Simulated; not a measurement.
# How long does PBE0 take for AlBSiH2?

AlBSiH2 (SMILES B#[Si][AlH2]) has 5 atoms, and is taken here as neutral and with spin multiplicity 1. A geometry optimisation at the PBE0-D4/def2-TZVP level (117 basis functions) took 54 s, on 2 threads of an Arm Neoverse V1. Every run below took under a minute.

Neighbour distances at the start: Al–Si 2.40 Å, B–Si 1.83 Å, Al–H 1.59 Å. Geometry optimisations, run with an electronic-structure code.

| Method | Basis | Energy (hartree) | Dipole (D) | Wall time | Hardware | Notes |
| --- | --- | --- | --- | --- | --- | --- |
| HF | 6-31G* (57 functions) | −556.49326 | 0.50 | 22 s | 1 thread, Arm Neoverse V1 | unrestricted |
| PBE0-D4 | def2-TZVP (117 functions) | −557.63483 | 1.61 | 54 s | 2 threads, Arm Neoverse V1 |  |

No ratio is drawn from the two times, since the runs differ in hardware and settings. ⟨S²⟩ of the unrestricted determinant reaches 1.63, against 0.00 for a pure spin state.

Another geometry was used too. Neighbour distances: Al–Si 2.35 Å, B–Si 1.78 Å, Al–H 1.68 to 1.79 Å. The geometry need not be a minimum. Single points with forces, run with an electronic-structure code. Settings: def2-TZVPP (143 functions). Each run used 4 threads of an Intel Xeon Platinum 8259CL (Cascade Lake).

| Method | Energy (hartree) | Dipole (D) | Wall time |
| --- | --- | --- | --- |
| PBE-D4 | −557.41277 | 1.36 | 3.1 s |
| r²SCAN-D4 | −557.65444 | 1.35 | 4.1 s |

On like hardware and at like settings, r²SCAN-D4 took about 1.3 times as long as PBE-D4.

The PBE0-D4/def2-TZVP run was launched with `dft run in.yaml --threads 2 --pin off --events-out ev --progress --plain --max-ram 4352MiB`.

Times are wall-clock times, each measured once on a host shared with other jobs, which makes it rough. The times of the program are those of a development build of December 2026. Unless noted, its times include a search for a lower state from other starts. Results belong to these settings; their convergence is not shown here.
